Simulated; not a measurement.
# What PBE and RPA@PBE cost for Au3Si

Au3Si has 4 atoms, and is taken here with a charge of +1 and with spin multiplicity 5, which need not be its ground state. A run at the RPA@PBE/def2-TZVP level (157 basis functions) needed 7.5 s, on 4 threads of an Arm Neoverse V2, building on an earlier run.

Neighbour distances: Au–Au 3.12 Å, Au–Si 2.37 to 2.38 Å. Single points, computed with an electronic-structure code. Settings: def2-TZVP (157 functions); unrestricted; no search from other starts; core potential; started from an earlier run. Each run used 4 threads of an Arm Neoverse V2.

| Method | Energy (hartree) | Correlation energy (hartree) | Wall time | Notes |
| --- | --- | --- | --- | --- |
| BLYP-D4 | −696.37060 | – | 4.2 s |  |
| PBE-D4 | −696.38951 | – | 3.2 s |  |
| r²SCAN-D4 | −696.54882 | – | 10 s |  |
| B3LYP-D4 | −696.55898 | – | 5.5 s |  |
| PBE0-D4 | −696.25885 | – | 6.5 s |  |
| r²SCAN0-D4 | −696.35094 | – | 13 s |  |
| RPA@PBE | −694.70573 | −1.78554 | 7.5 s | 5 frozen orbitals |

No ratio to PBE-D4 is drawn for the higher levels, because of a start from an earlier run.

The RPA@PBE run was launched with `dft run in.yaml --threads 4 --pin off --events-out ev --progress --plain --max-ram 3916MiB`.

Times are wall-clock times, each measured once on a shared host, where other jobs can slow it. The program was a development build of December 2026, and later builds may differ in speed. The results hold for the settings shown, and need not be converged.
